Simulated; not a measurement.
# SnSiN2H7 at 2 levels of theory: results, times and hardware

SnSiN2H7 has 11 atoms, and is taken here with a charge of +1 and with spin multiplicity 1. A run at the r²SCAN-D4/def2-SVP level (107 basis functions) finished in 1.3 s, on 2 threads of an Intel Xeon 6975P-C (Granite Rapids). Every run below took under ten seconds.

Neighbour distances: Sn–Si 2.74 Å, Si–N 1.70 to 2.02 Å, Sn–H 1.93 Å, N–H 1.01 to 1.02 Å. No bond of normal length joins SnSiN2H6 and H, which come within 2.17 Å. Single points, computed with an electronic-structure code. Each one ran with 2 threads of an Intel Xeon 6975P-C (Granite Rapids).

| Method | Basis | Energy (hartree) | HOMO–LUMO gap (eV) | Wall time | Notes |
| --- | --- | --- | --- | --- | --- |
| r²SCAN-D4 | def2-SVP (107 functions) | −617.07636 | 3.17 | 1.3 s | no search from other starts; core potential |
| HF | STO-3G (53 functions) | −6360.20997 | – | 0.30 s |  |

No cost ratio is given, since the runs differ in settings.

The r²SCAN-D4/def2-SVP run was launched with `dft run input.yaml --threads 2 --pin off --max-ram 4350MiB --events-out events.jsonl --progress --plain --runs-dir runs`.

Each time is the wall time of a single run on a shared host, where other jobs can slow it. The program was a development build of December 2026, and later builds may differ in speed. Unless noted, its times include a search for a lower state from other starts. Results belong to these settings; their convergence is not shown here.
